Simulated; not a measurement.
# Timings for C3H8AlFO: r²SCAN, CCSD(T) and more

C3H8AlFO has 14 atoms, and is taken here as neutral and with spin multiplicity 1. A run at the CCSD(T)/def2-SVP level (128 basis functions) took 19 s, on 2 threads of an Intel Xeon Platinum 8488C (Sapphire Rapids). Every run below took under a minute.

Neighbour distances include: Al–F 1.71 Å, Al–C 1.97 to 2.08 Å, C–O 1.28 to 1.46 Å, Al–H 1.62 Å. Single points, computed with an electronic-structure code. Each one ran with 2 threads of an Intel Xeon Platinum 8488C (Sapphire Rapids).
- MP2 (def2-TZVPP, 309 functions; 10 frozen orbitals): 8.4 s; energy −535.70295 hartree, correlation energy −1.07669 hartree
- CCSD(T) (def2-SVP, 128 functions; 10 frozen orbitals): 19 s; energy −535.12745 hartree, correlation energy −0.93605 hartree

No cost ratio is given, since the runs differ in settings.

Another geometry was used too. Neighbour distances include: Al–F 1.68 Å, Al–C 2.00 to 2.13 Å, C–O 1.27 to 1.42 Å, Al–H 1.55 Å. Single point, run with an electronic-structure code. Settings: def2-SVP (128 functions); no search from other starts. r²SCAN-D4 took 1.8 s on 2 threads of an Intel Xeon Platinum 8488C (Sapphire Rapids). Result: energy −536.14051 hartree, HOMO–LUMO gap 2.31 eV.

The CCSD(T)/def2-SVP run was launched with `dft run input.yaml --threads 2 --pin off --max-ram 5220MiB --events-out events.jsonl --progress --plain --runs-dir runs`.

Times are wall-clock times, each measured once on a shared host, where other jobs can slow it. The times of the program are those of a development build of December 2026. Unless noted, its times include a search for a lower state from other starts. The results hold for the settings shown, and need not be converged.
